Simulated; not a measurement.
# C2H7LiO2Sn: results and run times by method

C2H7LiO2Sn has 13 atoms, and is taken here as neutral and with spin multiplicity 1. A run at the CCSD(T)/def2-SVP level (126 basis functions) took 59 s, on 2 threads of an Intel Xeon at 2.5 GHz (Skylake/Cascade Lake). Every run below took under a minute.

Neighbour distances include: Sn–O 2.16 to 2.17 Å, Sn–C 2.23 Å, Li–Sn 2.85 Å, C–C 1.52 Å. Single points, computed with an electronic-structure code. Settings: core potential. Each one ran with 2 threads of an Intel Xeon at 2.5 GHz (Skylake/Cascade Lake).

| Method | Basis | Energy (hartree) | Correlation energy (hartree) | HOMO–LUMO gap (eV) | Dipole (D) | Wall time | Notes |
| --- | --- | --- | --- | --- | --- | --- | --- |
| PBE0 | def2-SVPD (186 functions) | −452.38619 | – | 4.65 | 3.16 | 20 s | also forces |
| MP2 | def2-TZVPP (291 functions) | −451.77335 | −1.21939 | – | – | 26 s | 8 frozen orbitals |
| CCSD(T) | def2-SVP (126 functions) | −451.12818 | −0.86067 | – | – | 59 s | 8 frozen orbitals |

No ratio to PBE0/def2-SVPD is drawn for MP2/def2-TZVPP or CCSD(T)/def2-SVP, since the runs differ in settings.

Another geometry was used too. Neighbour distances include: Sn–O 2.23 Å, Sn–C 2.30 Å, Li–Sn 2.82 Å, C–C 1.52 Å. Single point, run with an electronic-structure code. Settings: def2-SVP (126 functions); no search from other starts; core potential. r²SCAN-D4 took 5.4 s on 2 threads of an Intel Xeon at 2.5 GHz (Skylake/Cascade Lake). Result: energy −452.58247 hartree.

The CCSD(T)/def2-SVP run was launched with `dft run input.yaml --threads 2 --pin off --max-ram 4350MiB --events-out events.jsonl --progress --plain --runs-dir runs`.

Times are wall-clock times, each measured once on a shared host, where other jobs can slow it. The times of the program are those of a development build of December 2026. Unless noted, its times include a search for a lower state from other starts. The results hold for the settings shown, and need not be converged.
